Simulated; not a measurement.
# Timings for Ti31GeO63: PBE, HSE06 and more

The system is a supercell of composition Ti31GeO63 with a charge of +2 per cell. A run at the HSE06 level (95 atoms, 1×1×1 k mesh) needed 3.4 min, on 8 threads of an Arm Neoverse V2. Every run below took under five minutes.

Cell: 95 atoms, edges of 11.017, 11.017 and 13.134 Å, angles of 53.4°, 53.4° and 73.2°, 10.76 Å³ per atom. Single points with forces, run with an electronic-structure code. Settings: no spin polarisation. Each run used 8 threads of an Arm Neoverse V2.

| Method | Basis | k mesh | Gap (eV) | Largest force (eV/Å) | Wall time |
| --- | --- | --- | --- | --- | --- |
| PBE | PAW (an earlier set), 420 eV | 1×1×1 shifted | 2.15 | 0.099 | 21 s |
| r²SCAN | PAW (an earlier set), 500 eV | 1×1×1 | 2.40 | 0.389 | 18 s |
| HSE06 | PAW (an earlier set), 420 eV | 1×1×1 | 3.59 | 0.432 | 3.4 min |

No ratio to PBE is drawn for r²SCAN or HSE06, since the runs differ in settings.

The HSE06 run was launched with `dft run input.yaml --threads 8 --pin off --max-ram 19783MiB --backend cpu --events-out ev --progress --plain --runs-dir out`.

Times are wall-clock times, each measured once on a host shared with other jobs, which makes it rough. The times of the program are those of a development build of December 2026. Gaps lie between the cell's highest filled and lowest empty level on the k mesh. The 1×1×1 mesh is coarse, and a denser one would cost more. Results belong to these settings; their convergence is not shown here.
